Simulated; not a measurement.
# CH8AsBSi: results and run times by method

CH8AsBSi (SMILES B[SiH2][AsH]C) has 12 atoms, and is taken here as neutral and with spin multiplicity 1. A run at the CCSD(T)/def2-TZVPP level (264 basis functions) needed 4.4 min, on 4 threads of an Arm Neoverse V1. Every run below took under five minutes.

Neighbour distances include: Si–As 2.39 Å, C–As 1.98 Å, B–Si 1.99 Å, As–H 1.53 Å. Single points, computed with an electronic-structure code. Hardware for each run: 4 threads of an Arm Neoverse V1.

| Method | Basis | Energy (hartree) | Correlation energy (hartree) | HOMO–LUMO gap (eV) | Dipole (D) | Wall time | Notes |
| --- | --- | --- | --- | --- | --- | --- | --- |
| PBE-D4 | def2-TZVPP (264 functions) | −2592.54098 | – | 2.67 | 0.99 | 3.6 s | also forces |
| r²SCAN-D4 | def2-TZVPP (264 functions) | −2593.05169 | – | 3.15 | 1.01 | 7.0 s | also forces |
| B3LYP-D4 | def2-TZVPP (264 functions) | −2593.22602 | – | 4.18 | 0.89 | 7.5 s | also forces |
| PBE0-D4 | def2-TZVPP (264 functions) | −2592.65454 | – | 4.56 | – | 4.7 s |  |
| ωB97X-V | def2-TZVPP (264 functions) | −2592.86403 | – | 8.83 | – | 12 s |  |
| B2PLYP | def2-TZVPP (264 functions) | −2592.56408 | – | – | – | 8.5 s | 16 frozen orbitals |
| MP2 | def2-QZVPP (513 functions) | −2591.39067 | −0.98990 | – | – | 37 s | 16 frozen orbitals |
| CCSD(T) | def2-TZVPP (264 functions) | −2591.10819 | −0.76456 | – | – | 4.4 min | 16 frozen orbitals |

On like hardware and at like settings, r²SCAN-D4/def2-TZVPP took about 2.0 times as long as PBE-D4/def2-TZVPP, and B3LYP-D4/def2-TZVPP about 2.1 times. No ratio to PBE-D4/def2-TZVPP is drawn for the other higher levels, since the runs differ in settings.

The CCSD(T)/def2-TZVPP run was launched with `dft run in.yaml --threads 4 --pin off --events-out ev --progress --plain --max-ram 10444MiB`.

Each time is the wall time of a single run on a shared host, where other jobs can slow it. The program was a development build of December 2026, and later builds may differ in speed. Unless noted, its times include a search for a lower state from other starts. Results belong to these settings; their convergence is not shown here.
